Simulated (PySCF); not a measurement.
# What CAM-B3LYP and PBE0 cost for CH8Cl2N2

CH8Cl2N2 (SMILES ClCCl.N.N) has 13 atoms, and is taken here as neutral and with spin multiplicity 1. An NMR calculation at the PBE0/pcSseg-1 level (139 basis functions) took 16 s in PySCF, on 1 thread of an Arm Neoverse V1. Every run below took under a minute.

Neighbour distances: C–Cl 1.78 Å, N–H 1.02 to 1.03 Å, C–H 1.09 to 1.10 Å. No bond of normal length joins NH3, NH3 and CH2Cl2, which come within 2.11 Å. TDDFT calculation with polarisability, run with PySCF 2.14.0 (with in-house routines). Settings: def2-SVPD (178 functions); density fitting. CAM-B3LYP (6 singlets and 2 triplets) took 32 s on 1 thread of an Arm Neoverse V1. Result: lowest singlet excitation 6.78 eV, HOMO–LUMO gap 9.89 eV.

The geometry is the same as above. NMR calculation with field gradients, run with PySCF 2.14.0 (with in-house routines). Settings: pcSseg-1 (139 functions); density fitting. PBE0 took 16 s on 1 thread of an Arm Neoverse V1. Result: mean C shielding 113.7 ppm, mean H shielding 28.91 ppm, HOMO–LUMO gap 7.55 eV.

Each time is the wall time of a single run on a shared host, where other jobs can slow it. Results belong to these settings; their convergence is not shown here.
